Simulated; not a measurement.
# What MP2 and CCSD(T) cost for HfClF3

HfClF3 (SMILES [F][Hf]([F])([F])[Cl]) has 5 atoms, and is taken here as neutral and with spin multiplicity 3, which need not be its ground state. A run at the CCSD(T)/def2-SVP level (92 basis functions) finished in 37 s, on 2 threads of an Intel Xeon Platinum 8375C (Ice Lake). Every run below took under a minute.

Neighbour distances: Hf–Cl 2.77 Å, Hf–F 1.90 to 1.98 Å. Single points, run with an electronic-structure code. Settings: unrestricted; core potential. Each one ran with 2 threads of an Intel Xeon Platinum 8375C (Ice Lake).

| Method | Basis | Energy (hartree) | Correlation energy (hartree) | Wall time | Notes |
| --- | --- | --- | --- | --- | --- |
| MP2 | def2-TZVPP (191 functions) | −806.85932 | −1.21863 | 15 s | 8 frozen orbitals |
| CCSD(T) | def2-SVP (92 functions) | −806.00610 | −0.91548 | 37 s | 8 frozen orbitals |

No cost ratio is given, since the runs differ in settings.

The CCSD(T)/def2-SVP run was launched with `dft run input.yaml --threads 2 --pin off --max-ram 5220MiB --events-out events.jsonl --progress --plain --runs-dir runs`.

Each time is the wall time of a single run on a host shared with other jobs, which makes it rough. The times of the program are those of a development build of December 2026. Unless noted, its times include a search for a lower state from other starts. Results belong to these settings; their convergence is not shown here.
